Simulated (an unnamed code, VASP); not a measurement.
# How long does r²SCAN take for AuSbBr4?

The system is a crystal of composition AuSbBr4. A relaxation of cell and atoms at the r²SCAN+rVV10 level (6 atoms, 4×6×4 k mesh) finished in 4.0 h in VASP, with 1 MPI rank on an AMD EPYC (Zen 5).

Starting cell: 6 atoms, space group P2/m, edges of 6.550, 4.007 and 7.561 Å, angles of 90°, 80.3° and 90°, 32.60 Å³ per atom. Relaxation of cell and atoms, computed with VASP 6.6.1. Settings: plane waves to 550 eV with PAW (Au, Br, Sb); a 4×6×4 k mesh; no spin polarisation. r²SCAN+rVV10 took 4.0 h with 1 MPI rank on an AMD EPYC (Zen 5). Result: relaxed volume 31.13 Å³/atom, gap 1.06 eV.

The time of r²SCAN+rVV10 includes a first relaxation with PBE, which took 52 min.

Starting cell: 6 atoms, space group P1, edges of 6.532, 3.959 and 7.609 Å, angles of 89.2°, 80.3° and 89.1°, 32.32 Å³ per atom. Relaxation of cell and atoms, computed with the unnamed code. Settings: plane waves to 420 eV with PAW; a 4×4×2 k mesh; no spin polarisation; PBEsol. Result: relaxed volume 33.00 Å³/atom, gap 1.63 eV.

Each step of the r²SCAN+rVV10 run was launched with `mpirun -np 1 vasp_std > vasp.out`.

Times are wall-clock times, each measured once on a shared host, where other jobs can slow it. Gaps are read on the k mesh, which can miss the band edges. The results hold for the settings shown, and need not be converged.
